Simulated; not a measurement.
# The cost of calculations on Sc4Al5B3

The system is a crystal of composition Sc4Al5B3. A relaxation of cell and atoms at the r²SCAN level (12 atoms, 8×8×6 k mesh) took 4.8 min, on 2 threads of a virtual AMD Turin (Zen 5). Every run below took under five minutes.

Starting cell: 12 atoms, space group P2/m, edges of 4.960, 4.960 and 7.015 Å, angles of 90°, 14.38 Å³ per atom. Relaxation of cell and atoms, computed with an electronic-structure code. Settings: plane waves to 500 eV with PAW; an 8×8×6 k mesh; no spin polarisation. r²SCAN took 4.8 min on 2 threads of a virtual AMD Turin (Zen 5). Result: relaxed volume 14.59 Å³/atom, no gap.

Starting cell: 12 atoms, space group P2/m, edges of 4.936, 4.936 and 6.980 Å, angles of 90°, 14.17 Å³ per atom. Relaxation of cell and atoms, run with an electronic-structure code. Settings: plane waves to 420 eV with PAW; an 8×8×6 k mesh; no spin polarisation. PBEsol took 3.0 min on 2 threads of an Arm Neoverse V2. Result: relaxed volume 14.34 Å³/atom, no gap.

The r²SCAN run was launched with `dft run input.yaml --threads 2 --pin off --max-ram 5120MiB --backend cpu --events-out ev --progress --plain --runs-dir out`.

Each time is the wall time of a single run on a host shared with other jobs, which makes it rough. The times of the program are those of a development build of December 2026. Results belong to these settings; their convergence is not shown here.
